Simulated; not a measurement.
# CLiSSn at 2 levels of theory: results, times and hardware

CLiSSn has 4 atoms, and is taken here with a charge of +1 and with spin multiplicity 3, which need not be its ground state. A run at the CCSD(T)/def2-TZVPP level (142 basis functions) needed 1.8 min, on 2 threads of an Arm Neoverse V2.

Neighbour distances: Sn–C 2.09 Å, C–S 1.59 Å, Li–S 2.38 Å, Li–C 2.21 Å. Single point, computed with an electronic-structure code. Settings: def2-TZVPP (142 functions); unrestricted; core potential. CCSD(T) (10 frozen orbitals) took 1.8 min on 2 threads of an Arm Neoverse V2. Result: energy −656.67292 hartree, correlation energy −0.67151 hartree.

Another geometry was used too. Neighbour distances: Sn–C 2.10 Å, C–S 1.63 Å, Li–S 2.46 Å, Li–C 2.15 Å. Single point, computed with an electronic-structure code. Settings: def2-SVP (67 functions); unrestricted; no search from other starts; core potential. r²SCAN-D4 took 2.4 s on 2 threads of an Arm Neoverse V2. Result: energy −657.73335 hartree.

The CCSD(T)/def2-TZVPP run was launched with `dft run input.yaml --threads 2 --pin off --max-ram 4350MiB --events-out events.jsonl --progress --plain --runs-dir runs`.

Each time is the wall time of a single run on a shared host, where other jobs can slow it. The times of the program are those of a development build of December 2026. Unless noted, its times include a search for a lower state from other starts. Results belong to these settings; their convergence is not shown here.
